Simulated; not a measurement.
# C4H5Cl2F at 2 levels of theory: results, times and hardware

C4H5Cl2F (SMILES C=C(F)C(C)(Cl)Cl) has 12 atoms, and is taken here as neutral and with spin multiplicity 1. A run at the r²SCAN-D4/def2-SVP level (131 basis functions) took 2.1 s, on 4 threads of an Arm Neoverse V1. Every run below took under ten seconds.

Neighbour distances: C–Cl 1.78 to 1.81 Å, C–F 1.35 Å, C–C 1.32 to 1.52 Å, C–H 1.07 to 1.09 Å. Single points, computed with an electronic-structure code. Each run used 4 threads of an Arm Neoverse V1.
- r²SCAN-D4 (def2-SVP, 131 functions; no search from other starts): 2.1 s; energy −1174.97738 hartree
- HF (STO-3G, 48 functions): 0.20 s; energy −1159.68573 hartree

No ratio is drawn from the two times, since the runs differ in settings.

The r²SCAN-D4/def2-SVP run was launched with `dft run input.yaml --threads 4 --pin off --max-ram 7830MiB --events-out events.jsonl --progress --plain --runs-dir runs`.

Each time is the wall time of a single run on a host shared with other jobs, which makes it rough. The program was a development build of December 2026, and later builds may differ in speed. Unless noted, its times include a search for a lower state from other starts. Results belong to these settings; their convergence is not shown here.
